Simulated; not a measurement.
# What PBE and r²SCAN cost for TiH

The system is a crystal of composition TiH. A run at the r²SCAN level (2 atoms, 22×22×22 k mesh) took 68 s, on 1 thread of an Intel Xeon at 2.5 GHz (Skylake/Cascade Lake).

Starting cell: 2 atoms, space group I4mm, edges of 3.104 Å, angles of 123.2°, 123.2° and 84.5°, 10.01 Å³ per atom. Relaxation of cell and atoms, computed with an electronic-structure code. Settings: plane waves to 420 eV with PAW; a 9×9×9 k mesh; no spin polarisation. PBE took 41 s on 1 thread of an Intel Xeon at 2.5 GHz (Skylake/Cascade Lake). Result: relaxed volume 9.33 Å³/atom, no gap.

Another cell: 2 atoms, space group I4mm, edges of 3.114 Å, angles of 127.1°, 127.1° and 78.1°, 9.30 Å³ per atom. Single point with forces and stress, computed with an electronic-structure code. Settings: plane waves to 500 eV with PAW; a 22×22×22 k mesh; no spin polarisation. r²SCAN took 68 s on 1 thread of an Intel Xeon at 2.5 GHz (Skylake/Cascade Lake). Result: no gap, pressure −1.6 GPa.

The r²SCAN run was launched with `dft run input.yaml --threads 1 --pin off --max-ram 2560MiB --backend cpu --events-out ev --progress --plain --runs-dir out`.

Times are wall-clock times, each measured once on a host shared with other jobs, which makes it rough. The program was a development build of December 2026, and later builds may differ in speed. The results hold for the settings shown, and need not be converged.
